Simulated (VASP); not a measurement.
# The cost of calculations on Sr5O5

The system is a slab of composition Sr5O5. A relaxation of the atoms at the r²SCAN level (10 atoms, 7×5×1 k mesh) took 38 min in VASP, with 4 MPI ranks on an Intel Xeon 6975P-C (Granite Rapids).

Starting cell: 10 atoms, edges of 3.654, 5.168 and 21.309 Å, angles of 90°. Relaxation of the atoms, run with VASP 6.6.1. Settings: plane waves to 520 eV with PAW (O, Sr_sv); a 7×5×1 k mesh; no spin polarisation. r²SCAN took 38 min with 4 MPI ranks on an Intel Xeon 6975P-C (Granite Rapids). Result: gap 2.02 eV.

Another structure of this composition, at the start: 10 atoms, edges of 3.622, 3.622 and 25.245 Å, angles of 90°. Relaxation of the atoms, computed with VASP 6.6.1. Settings: plane waves to 520 eV with PAW (O, Sr_sv); a 7×7×1 k mesh; no spin polarisation. PBEsol took 12 min with 2 MPI ranks on an Intel Xeon Platinum 8488C (Sapphire Rapids). Result: gap 2.58 eV.

A busy host probably lengthened the run of PBEsol.

The r²SCAN run was launched with `mpirun -np 4 vasp_std > vasp.out`.

Each time is the wall time of a single run on a shared host, where other jobs can slow it. Gaps lie between the cell's highest filled and lowest empty level on the k mesh. Results belong to these settings; their convergence is not shown here.
